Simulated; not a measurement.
# How long does CCSD(T) take for C7H5ClO?

C7H5ClO (SMILES O=C=C1C=CC=CC1Cl) has 14 atoms, and is taken here as neutral and with spin multiplicity 1. A run at the CCSD(T)/def2-SVP level (155 basis functions) finished in 59 s, on 4 threads of an Arm Neoverse V1. Every run below took under a minute.

Neighbour distances: C–Cl 1.91 Å, C–O 1.16 Å, C–C 1.34 to 1.50 Å, C–H 1.09 Å. Single points, computed with an electronic-structure code. Hardware for each run: 4 threads of an Arm Neoverse V1.
- MP2 (def2-TZVPP, 360 functions; 13 frozen orbitals): 17 s; energy −803.93568 hartree, correlation energy −1.50941 hartree
- CCSD(T) (def2-SVP, 155 functions; 13 frozen orbitals): 59 s; energy −803.20244 hartree, correlation energy −1.32155 hartree

No ratio is drawn from the two times, since the runs differ in settings.

Another geometry was used too. Neighbour distances: C–Cl 1.87 Å, C–O 1.16 Å, C–C 1.31 to 1.50 Å, C–H 1.08 to 1.09 Å. Single point, computed with an electronic-structure code. Settings: def2-SVP (155 functions); no search from other starts. r²SCAN-D4 took 2.8 s on 4 threads of an Arm Neoverse V1. Result: energy −804.50404 hartree.

The CCSD(T)/def2-SVP run was launched with `dft run input.yaml --threads 4 --pin off --max-ram 7830MiB --events-out events.jsonl --progress --plain --runs-dir runs`.

Each time is the wall time of a single run on a shared host, where other jobs can slow it. The times of the program are those of a development build of December 2026. Unless noted, its times include a search for a lower state from other starts. The results hold for the settings shown, and need not be converged.
